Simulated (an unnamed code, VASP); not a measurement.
# What PBE and r²SCAN cost for AuCuF5

The system is a periodic cell of composition AuCuF5. A run at the r²SCAN+U level (7 atoms, 3×4×5 shifted k mesh) took 4.8 min in VASP, with 1 MPI rank on an Intel Xeon Platinum 8488C (Sapphire Rapids).

Cell: 7 atoms, space group P-1, edges of 5.622, 5.056 and 3.765 Å, angles of 107.6°, 98.8° and 89.6°, 14.39 Å³ per atom. Single point with forces and stress, run with VASP 6.6.1. Settings: plane waves to 660 eV with PAW (Au, Cu, F); a 3×4×5 shifted k mesh; no spin polarisation. r²SCAN+U (U = 2.06 eV on Cu) took 4.8 min with 1 MPI rank on an Intel Xeon Platinum 8488C (Sapphire Rapids). Result: no gap, pressure −3.5 GPa, largest force 0.615 eV/Å.

The forces show that the atoms are well away from equilibrium. The time of r²SCAN+U includes a first step with PBE, which took 91 s.

Another cell: 7 atoms, space group P-1, edges of 3.707, 4.979 and 5.536 Å, angles of 89.6°, 81.2° and 72.4°, 13.74 Å³ per atom. Single point with forces and stress, run with the unnamed code. Settings: plane waves to 420 eV with PAW; an 8×6×5 k mesh; no spin polarisation; PBE. Result: no gap, pressure 6.3 GPa, largest force 1.221 eV/Å.

The forces show that the atoms are well away from equilibrium.

Each step of the r²SCAN+U run was launched with `mpirun -np 1 vasp_std > vasp.out`.

Times are wall-clock times, each measured once on a shared host, where other jobs can slow it. Results belong to these settings; their convergence is not shown here.
